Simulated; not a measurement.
# C4H7NSe: results and run times by method

C4H7NSe (SMILES NC1C=C[Se]C1) has 13 atoms, and is taken here as neutral and with spin multiplicity 1. A run at the r²SCAN-D4/def2-SVP level (137 basis functions) needed 2.1 s, on 4 threads of an Arm Neoverse V1.

Neighbour distances include: C–Se 1.89 to 1.97 Å, C–N 1.46 Å, C–C 1.32 to 1.53 Å, N–H 1.01 Å. Single points, computed with an electronic-structure code. Hardware for each run: 4 threads of an Arm Neoverse V1.

| Method | Basis | Energy (hartree) | Wall time | Notes |
| --- | --- | --- | --- | --- |
| r²SCAN-D4 | def2-SVP (137 functions) | −2612.33090 | 2.1 s | no search from other starts |
| HF | STO-3G (50 functions) | −2580.96382 | 0.22 s |  |

No ratio is drawn from the two times, since the runs differ in settings.

The r²SCAN-D4/def2-SVP run was launched with `dft run input.yaml --threads 4 --pin off --max-ram 7830MiB --events-out events.jsonl --progress --plain --runs-dir runs`.

Each time is the wall time of a single run on a host shared with other jobs, which makes it rough. The times of the program are those of a development build of December 2026. Unless noted, its times include a search for a lower state from other starts. The results hold for the settings shown, and need not be converged.
